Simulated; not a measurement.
How long does r²SCAN take for MgH4O10Cl2?

The system is a crystal of composition MgH4O10Cl2. A run at the r²SCAN level (17 atoms, 5×5×5 k mesh) needed 92 s, on 1 thread of an Arm Neoverse V1. Every run below took under five minutes.

Cell: 17 atoms, space group C2/m, edges of 7.652, 7.652 and 5.438 Å, angles of 107.1°, 107.1° and 39.9°, 11.41 Å³ per atom. Single points with forces, stress, populations and field gradients, run with an electronic-structure code. Settings: a 5×5×5 k mesh; no spin polarisation. Hardware for each run: 1 thread of an Arm Neoverse V1.

Method  Basis        Gap (eV)  Pressure (GPa)  Largest force (eV/Å)  Wall time
PBE     PAW, 420 eV  5.52      1.3             0.018                 45 s
PBEsol  PAW, 420 eV  5.46      −1.2            0.409                 42 s
r²SCAN  PAW, 500 eV  6.23      −3.3            0.801                 92 s

No ratio to PBE is drawn for r²SCAN, since the runs differ in settings.

The r²SCAN run was launched with:
    dft run input.yaml --threads 1 --pin off --max-ram 3072MiB --backend cpu --events-out ev --progress --plain --runs-dir out

Each time is the wall time of a single run on a host shared with other jobs, which makes it rough. The program was a development build of December 2026, and later builds may differ in speed. Gaps are read on the k mesh, which can miss the band edges. The results hold for the settings shown, and need not be converged.
